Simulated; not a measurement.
# C2H9B3: results and run times by method

C2H9B3 (SMILES B1CC1.BB) has 14 atoms, and is taken here as neutral and with spin multiplicity 1. A run at the r²SCAN-D4/def2-SVP level (115 basis functions) took 2.2 s, on 2 threads of an Arm Neoverse V1. Every run below took under ten seconds.

Neighbour distances include: C–C 1.53 Å, B–C 1.53 Å, B–B 1.62 Å, C–H 1.08 to 1.09 Å. No bond of normal length joins C2H5B and B2H4, which come within 2.29 Å. Single points, computed with an electronic-structure code. Hardware for each run: 2 threads of an Arm Neoverse V1.

| Method | Basis | Energy (hartree) | Wall time | Notes |
| --- | --- | --- | --- | --- |
| r²SCAN-D4 | def2-SVP (115 functions) | −155.79649 | 2.2 s | no search from other starts |
| HF | STO-3G (34 functions) | −153.02508 | 0.16 s |  |

No cost ratio is given, since the runs differ in settings.

The r²SCAN-D4/def2-SVP run was launched with `dft run input.yaml --threads 2 --pin off --max-ram 4350MiB --events-out events.jsonl --progress --plain --runs-dir runs`.

Each time is the wall time of a single run on a shared host, where other jobs can slow it. The times of the program are those of a development build of December 2026. Unless noted, its times include a search for a lower state from other starts. Results belong to these settings; their convergence is not shown here.
